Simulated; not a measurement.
# What PBE and r²SCAN cost for NbBr3

The system is a periodic cell of composition NbBr3. A run at the r²SCAN level (8 atoms, 6×6×3 k mesh) took 80 s, on 2 threads of an Arm Neoverse V2. Every run below took under five minutes.

Cell: 8 atoms, edges of 5.197, 7.407 and 10.475 Å, angles of 45°, 90° and 90°, 35.64 Å³ per atom. Single points with forces, stress, populations and fields on a grid, computed with an electronic-structure code. Settings: a 6×6×3 k mesh; spin-polarised. Each one ran with 2 threads of an Arm Neoverse V2.

| Method | Basis | Gap (eV) | Pressure (GPa) | Wall time | Notes |
| --- | --- | --- | --- | --- | --- |
| PBE | PAW, 420 eV | none | 0.0 | 3.2 min | started from an earlier run; also bands on a path, DOS and Bader charges |
| r²SCAN | PAW, 500 eV | none | 0.1 | 80 s |  |

No ratio is drawn from the two times, since the runs differ in settings.

Starting cell: 4 atoms, space group Pm-3m, edges of 5.111 Å, angles of 90°, 33.37 Å³ per atom. Relaxation of cell and atoms, run with an electronic-structure code. Settings: plane waves to 500 eV with PAW; a 7×7×7 k mesh; no spin polarisation. r²SCAN took 35 s on 1 thread of an Arm Neoverse V2. Result: relaxed volume 34.57 Å³/atom, no gap.

The r²SCAN (single point) run was launched with `dft run input.yaml --threads 2 --pin off --max-ram 2662MiB --backend cpu --events-out ev --progress --plain --runs-dir out`.

Each time is the wall time of a single run on a host shared with other jobs, which makes it rough. The times of the program are those of a development build of December 2026. With spin, its times can include a search for a lower state. Results belong to these settings; their convergence is not shown here.
